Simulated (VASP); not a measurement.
# Na2ThAs2O8: results and run times by method

The system is a periodic cell of composition Na2ThAs2O8. A run at the r²SCAN level (26 atoms, 4×4×4 k mesh) needed 15 min in VASP, on one NVIDIA H100 GPU and 4 MPI ranks on an AMD EPYC 7R13 (Zen 3).

Cell: 26 atoms, space group Fddd, edges of 10.998, 9.766 and 7.098 Å, angles of 79.7°, 60.9° and 39.4°, 15.21 Å³ per atom. Single points with forces, stress and field gradients, run with VASP 6.6.1. Settings: a 4×4×4 k mesh; no spin polarisation.
- PBEsol (plane waves to 520 eV with PAW (As, Na_pv, O, Th)): 88 min with 1 MPI rank on an Intel Xeon Platinum 8375C (Ice Lake); gap 3.76 eV, pressure 0.2 GPa, largest force 0.278 eV/Å
- r²SCAN (plane waves to 800 eV with PAW (As, Na_pv, O, Th)): 15 min on one NVIDIA H100 GPU and 4 MPI ranks on an AMD EPYC 7R13 (Zen 3); gap 4.45 eV, pressure −1.0 GPa, largest force 0.418 eV/Å

No cost ratio is given, since the runs differ in hardware and settings. The time of r²SCAN includes a first step with PBE, which took 6.1 min. A busy host probably lengthened the runs of PBEsol and r²SCAN.

Each step of the r²SCAN run was launched with `mpirun -np 4 vasp_std > vasp.out`.

Each time is the wall time of a single run on a host shared with other jobs, which makes it rough. Other jobs may have used the GPU too. Gaps are read on the k mesh, which can miss the band edges. The results hold for the settings shown, and need not be converged.
